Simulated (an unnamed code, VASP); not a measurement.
Timings for LaAu3: PBE and HSE06

The system is a crystal of composition LaAu3. A run at the HSE06 level (8 atoms, 2×2×2 k mesh) took 16 min in VASP, on one NVIDIA H100 GPU and 1 MPI rank on an AMD EPYC 7R13 (Zen 3).

Cell: 8 atoms, space group Pmmn, edges of 6.444, 5.003 and 5.106 Å, angles of 90°, 20.58 Å³ per atom. Single point with forces, stress and fields on a grid, computed with VASP 6.6.1. Settings: plane waves to 520 eV with PAW (Au, La); a 2×2×2 k mesh; no spin polarisation. HSE06 (PRECFOCK = Fast) took 16 min on one NVIDIA H100 GPU and 1 MPI rank on an AMD EPYC 7R13 (Zen 3). Result: no gap, pressure 8.1 GPa, largest force 0.635 eV/Å.

The forces show that the atoms are well away from equilibrium. The time of HSE06 includes a first step with PBE, which took 72 s.

The starting cell is the same as above. Relaxation of cell and atoms, run with the unnamed code. Further output: DOS, Bader charges, populations and fields on a grid. Settings: plane waves to 420 eV with PAW; a 4×5×5 k mesh; no spin polarisation; started from an earlier run; PBE. Result: relaxed volume 22.81 Å³/atom, no gap.

Each step of the HSE06 run was launched with:
    mpirun -np 1 vasp_std > vasp.out

Each time is the wall time of a single run on a shared host, where other jobs can slow it. Other jobs may have used the GPU too. The unnamed code was a development build of December 2026. The 2×2×2 mesh is coarse, and a denser one would cost more. The results hold for the settings shown, and need not be converged.
